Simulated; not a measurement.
# K2BrF: results and run times by method

The system is a crystal of composition K2BrF. A run at the G₀W₀@PBE level (4 atoms, 4×4×2 k mesh) needed 2.0 min, on 2 threads of an Intel Xeon Platinum 8259CL (Cascade Lake). Every run below took under five minutes.

Cell: 4 atoms, space group P4/mmm, edges of 4.365, 4.365 and 6.172 Å, angles of 90°, 29.40 Å³ per atom. Single points, run with an electronic-structure code. Settings: no spin polarisation. Hardware for each run: 2 threads of an Intel Xeon Platinum 8259CL (Cascade Lake).

| Method | Basis | k mesh | Gap (eV) | Pressure (GPa) | Wall time | Notes |
| --- | --- | --- | --- | --- | --- | --- |
| PBE | PAW, 420 eV | 6×6×4 | 4.63 | 0.8 | 6.0 s | also forces, stress and bands on a path |
| r²SCAN | PAW, 500 eV | 6×6×4 | 5.28 | 0.0 | 8.9 s | also forces, stress, bands on a path and fields on a grid |
| HSE06 | PAW, 420 eV | 4×4×4 | 6.12 | 0.4 | 2.1 min | also forces, stress and bands on a path |
| PBE0 | PAW, 420 eV | 4×4×4 | 6.86 | 0.4 | 1.9 min | also forces, stress, bands on a path and fields on a grid |
| G₀W₀@PBE | PAW, 420 eV | 4×4×2 | 7.41 | – | 2.0 min | 350 empty bands; screening to 120 eV; contour deformation |

No ratio to PBE is drawn for the higher levels, since the runs differ in settings. The 7.41 eV of G₀W₀@PBE is a quasiparticle gap; its starting point has 4.63 eV.

Starting cell: 4 atoms, space group P4/mmm, edges of 4.427, 4.427 and 6.255 Å, angles of 90°, 30.64 Å³ per atom. Relaxation of cell and atoms, computed with an electronic-structure code. Settings: plane waves to 500 eV with PAW; a 6×6×4 k mesh; no spin polarisation. r²SCAN took 27 s on 2 threads of an Intel Xeon Platinum 8259CL (Cascade Lake). Result: relaxed volume 29.40 Å³/atom, gap 5.28 eV.

The G₀W₀@PBE run was launched with `dft run input.yaml --threads 2 --pin off --max-ram 2211MiB --backend cpu --events-out ev --progress --plain --runs-dir out`.

Each time is the wall time of a single run on a shared host, where other jobs can slow it. The program was a development build of December 2026, and later builds may differ in speed. Gaps are read on the k mesh, which can miss the band edges. The results hold for the settings shown, and need not be converged.
